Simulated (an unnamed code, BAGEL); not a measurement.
# What HF and B3LYP cost for C2H2N2O

C2H2N2O (SMILES c1nnco1) has 7 atoms, and is taken here as neutral and with spin multiplicity 3, which need not be its ground state. A run at the B3LYP-D4/6-31G* level (74 basis functions) needed 0.75 s in the unnamed code, on 2 threads of an AMD EPYC 7R13 (Zen 3). Every run below took under ten seconds.

Neighbour distances: C–O 1.35 Å, N–N 1.39 Å, C–N 1.28 Å, C–H 1.08 Å. Single point, run with the unnamed code. Settings: 6-31G* (74 functions); unrestricted; no search from other starts. B3LYP-D4 took 0.75 s on 2 threads of an AMD EPYC 7R13 (Zen 3). Result: energy −261.91094 hartree.

Another geometry was used too. Neighbour distances: C–O 1.34 Å, N–N 1.35 Å, C–N 1.29 Å, C–H 1.07 Å. Single point, run with BAGEL 1.2.2. Settings: def2-SVPD (119 functions); unrestricted; density fitting with qzvpp-jkfit. HF took 5.7 s on 1 thread of an Arm Neoverse V1. Result: energy −260.25822 hartree, dipole 2.04 D.

The B3LYP-D4/6-31G* run was launched with `dft run in.yaml --threads 2 --pin off --events-out ev --progress --plain --max-ram 32768MiB --backend cpu`.

Each time is the wall time of a single run on a host shared with other jobs, which makes it rough. The unnamed code was a development build of December 2026, and later builds may differ in speed. The results hold for the settings shown, and need not be converged.
